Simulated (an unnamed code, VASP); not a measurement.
CaZrF6: results and run times by method

The system is a crystal of composition CaZrF6. A run at the HSE06 level (8 atoms, 4×4×4 k mesh) needed 41 s in the unnamed code, on 4 threads of an Intel Xeon 6975P-C (Granite Rapids).

Cell: 8 atoms, space group Fm-3m, edges of 6.033 Å, angles of 60°, 19.41 Å³ per atom. Single points with forces and stress, computed with the unnamed code. Settings: no spin polarisation.

Method  Basis        k mesh  Gap (eV)  Pressure (GPa)  Largest force (eV/Å)  Wall time  Hardware                                        Notes
PBE     PAW, 420 eV  6×6×6   7.02      1.8             0.109                 1.8 s      4 threads, Intel Xeon 6975P-C (Granite Rapids)  also bands on a path
r²SCAN  PAW, 500 eV  4×4×4   7.70      0.0             0.000                 3.7 s      2 threads, Arm Neoverse V2
HSE06   PAW, 420 eV  4×4×4   9.26      −0.1            0.180                 41 s       4 threads, Intel Xeon 6975P-C (Granite Rapids)  also bands on a path
PBE0    PAW, 420 eV  4×4×4   10.06     −0.1            0.173                 41 s       4 threads, Intel Xeon 6975P-C (Granite Rapids)  also bands on a path

No ratio to PBE is drawn for r²SCAN, HSE06 or PBE0, since the runs differ in hardware or settings.

Starting cell: 8 atoms, space group Fm-3m, edges of 6.018 Å, angles of 60°, 19.26 Å³ per atom. Relaxation of cell and atoms, computed with VASP 6.6.1. Settings: plane waves to 660 eV with PAW (Ca_sv, F, Zr_sv); a 6×6×6 k mesh; no spin polarisation; r²SCAN+rVV10. Result: relaxed volume 19.32 Å³/atom, gap 7.68 eV.

The HSE06 run was launched with:
    dft run input.yaml --threads 4 --pin off --max-ram 7372MiB --backend cpu --events-out ev --progress --plain --runs-dir out

Times are wall-clock times, each measured once on a shared host, where other jobs can slow it. The unnamed code was a development build of December 2026, and later builds may differ in speed. Gaps are read on the k mesh, which can miss the band edges. Results belong to these settings; their convergence is not shown here.
